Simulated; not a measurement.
# Timings for C3H5In: r²SCAN, CCSD(T) and more

C3H5In (SMILES CC=[CH][In]) has 9 atoms, and is taken here as neutral and with spin multiplicity 1. A run at the CCSD(T)/def2-SVP level (93 basis functions) finished in 13 s, on 2 threads of an Intel Xeon at 2.5 GHz (Skylake/Cascade Lake). Every run below took under a minute.

Neighbour distances: In–C 2.24 Å, C–C 1.35 to 1.50 Å, C–H 1.10 to 1.11 Å. Single points, computed with an electronic-structure code. Settings: core potential. Hardware for each run: 2 threads of an Intel Xeon at 2.5 GHz (Skylake/Cascade Lake).
- PBE0 (def2-TZVPD, 212 functions; also forces): 13 s; energy −307.32699 hartree, HOMO–LUMO gap 4.09 eV, dipole 0.13 D
- MP2 (def2-TZVPP, 213 functions; 7 frozen orbitals): 13 s; energy −306.51099 hartree, correlation energy −0.76974 hartree
- CCSD(T) (def2-SVP, 93 functions; 7 frozen orbitals): 13 s; energy −306.15246 hartree, correlation energy −0.54427 hartree

No ratio to PBE0/def2-TZVPD is drawn for MP2/def2-TZVPP or CCSD(T)/def2-SVP, since the runs differ in settings.

Another geometry was used too. Neighbour distances: In–C 2.32 Å, C–C 1.33 to 1.50 Å, C–H 1.09 to 1.10 Å. Single point, computed with an electronic-structure code. Settings: def2-SVP (93 functions); no search from other starts; core potential. r²SCAN-D4 took 2.6 s on 2 threads of an Intel Xeon at 2.5 GHz (Skylake/Cascade Lake). Result: energy −307.32984 hartree, HOMO–LUMO gap 2.70 eV.

The CCSD(T)/def2-SVP run was launched with `dft run input.yaml --threads 2 --pin off --max-ram 4350MiB --events-out events.jsonl --progress --plain --runs-dir runs`.

Times are wall-clock times, each measured once on a host shared with other jobs, which makes it rough. The times of the program are those of a development build of December 2026. Unless noted, its times include a search for a lower state from other starts. The results hold for the settings shown, and need not be converged.
